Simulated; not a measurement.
# Au2S2: results and run times by method

Au2S2 has 4 atoms, and is taken here with a charge of −1 and with spin multiplicity 2. A run at the CCSD(T)/def2-SVPD level (124 basis functions) finished in 2.3 min, on 4 threads of an Arm Neoverse V1, building on an earlier run. Every run below took under five minutes.

Neighbour distances: Au–S 2.25 to 2.29 Å. Single points, run with an electronic-structure code. Settings: unrestricted; no search from other starts; core potential; started from an earlier run. Hardware for each run: 4 threads of an Arm Neoverse V1.

| Method | Basis | Energy (hartree) | Correlation energy (hartree) | Wall time | Notes |
| --- | --- | --- | --- | --- | --- |
| LDA | def2-TZVPD (178 functions) | −1064.94529 | – | 2.2 s |  |
| PBE-D4 | def2-TZVPD (178 functions) | −1067.80094 | – | 4.5 s |  |
| r²SCAN-D4 | def2-TZVPD (178 functions) | −1068.10894 | – | 12 s |  |
| HF | def2-TZVPD (178 functions) | −1064.78295 | – | 9.5 s |  |
| BHLYP-D4 | def2-TZVPD (178 functions) | −1067.74816 | – | 17 s |  |
| HSE06-D4 | def2-TZVPD (178 functions) | −1067.73522 | – | 14 s |  |
| ωB97X-V | def2-TZVPD (178 functions) | −1067.82094 | – | 42 s |  |
| MP2 | def2-TZVPD (178 functions) | −1066.01910 | −1.23613 | 5.5 s | 10 frozen orbitals |
| RPA@PBE | def2-TZVPD (178 functions) | −1066.40044 | −1.73848 | 8.5 s | 10 frozen orbitals |
| CCSD(T) | def2-SVPD (124 functions) | −1065.53114 | −1.02860 | 2.3 min | 10 frozen orbitals |

No ratio to PBE-D4/def2-TZVPD is drawn for the higher levels, because of different settings or a start from an earlier run.

The CCSD(T)/def2-SVPD run was launched with `dft run in.yaml --threads 4 --pin off --events-out ev --progress --plain --max-ram 3916MiB`.

Each time is the wall time of a single run on a host shared with other jobs, which makes it rough. The times of the program are those of a development build of December 2026. Results belong to these settings; their convergence is not shown here.
